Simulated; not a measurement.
# The cost of calculations on C5H6BF

C5H6BF (SMILES CC1=C(F)BC=C1) has 13 atoms, and is taken here as neutral and with spin multiplicity 1. A run at the r²SCAN-D4/def2-SVP level (128 basis functions) finished in 2.8 s, on 2 threads of an Intel Xeon Platinum 8259CL (Cascade Lake).

Neighbour distances include: C–F 1.36 Å, C–C 1.34 to 1.49 Å, B–C 1.56 to 1.57 Å, C–H 1.08 to 1.09 Å. Single points, computed with an electronic-structure code. Hardware for each run: 2 threads of an Intel Xeon Platinum 8259CL (Cascade Lake).

| Method | Basis | Energy (hartree) | HOMO–LUMO gap (eV) | Wall time | Notes |
| --- | --- | --- | --- | --- | --- |
| r²SCAN-D4 | def2-SVP (128 functions) | −318.35029 | 1.62 | 2.8 s | no search from other starts |
| HF | STO-3G (41 functions) | −312.86370 | – | 0.44 s |  |

No ratio is drawn from the two times, since the runs differ in settings.

The r²SCAN-D4/def2-SVP run was launched with `dft run input.yaml --threads 2 --pin off --max-ram 5220MiB --events-out events.jsonl --progress --plain --runs-dir runs`.

Each time is the wall time of a single run on a shared host, where other jobs can slow it. The times of the program are those of a development build of December 2026. Unless noted, its times include a search for a lower state from other starts. Results belong to these settings; their convergence is not shown here.
